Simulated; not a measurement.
# How long does CCSD(T) take for C2H6BBrO?

C2H6BBrO (SMILES OBCCBr) has 11 atoms, and is taken here as neutral and with spin multiplicity 1. A run at the CCSD(T)/def2-TZVPP level (256 basis functions) finished in 7.9 min, on 4 threads of an Arm Neoverse N1.

Neighbour distances include: C–Br 1.95 Å, B–O 1.35 Å, C–C 1.51 Å, B–C 1.57 Å. Single points, run with an electronic-structure code. Hardware for each run: 4 threads of an Arm Neoverse N1.

| Method | Basis | Energy (hartree) | Correlation energy (hartree) | HOMO–LUMO gap (eV) | Dipole (D) | Wall time | Notes |
| --- | --- | --- | --- | --- | --- | --- | --- |
| PBE-D4 | def2-TZVPP (256 functions) | −2753.56387 | – | 5.12 | 2.47 | 4.7 s | also forces |
| r²SCAN-D4 | def2-TZVPP (256 functions) | −2754.06158 | – | 5.75 | 2.60 | 9.5 s | also forces |
| PBE0-D4 | def2-TZVPP (256 functions) | −2753.67393 | – | 7.42 | – | 6.0 s |  |
| ωB97M-V | def2-TZVPP (256 functions) | −2753.95591 | – | 11.64 | 2.56 | 23 s | also forces |
| ωB97X-V | def2-TZVPP (256 functions) | −2753.89203 | – | 12.01 | – | 15 s |  |
| B2PLYP | def2-TZVPP (256 functions) | −2753.64662 | – | – | – | 12 s | 13 frozen orbitals |
| MP2 | def2-QZVPP (497 functions) | −2752.70946 | −1.32916 | – | – | 48 s | 13 frozen orbitals |
| CCSD(T) | def2-TZVPP (256 functions) | −2752.35936 | −1.03682 | – | – | 7.9 min | 13 frozen orbitals |

With matching settings and hardware, r²SCAN-D4/def2-TZVPP took about 2.0 times as long as PBE-D4/def2-TZVPP, and ωB97M-V/def2-TZVPP about 4.9 times. No ratio to PBE-D4/def2-TZVPP is drawn for the other higher levels, since the runs differ in settings.

The CCSD(T)/def2-TZVPP run was launched with `dft run in.yaml --threads 4 --pin off --events-out ev --progress --plain --max-ram 10444MiB`.

Times are wall-clock times, each measured once on a shared host, where other jobs can slow it. The program was a development build of December 2026, and later builds may differ in speed. Unless noted, its times include a search for a lower state from other starts. Results belong to these settings; their convergence is not shown here.
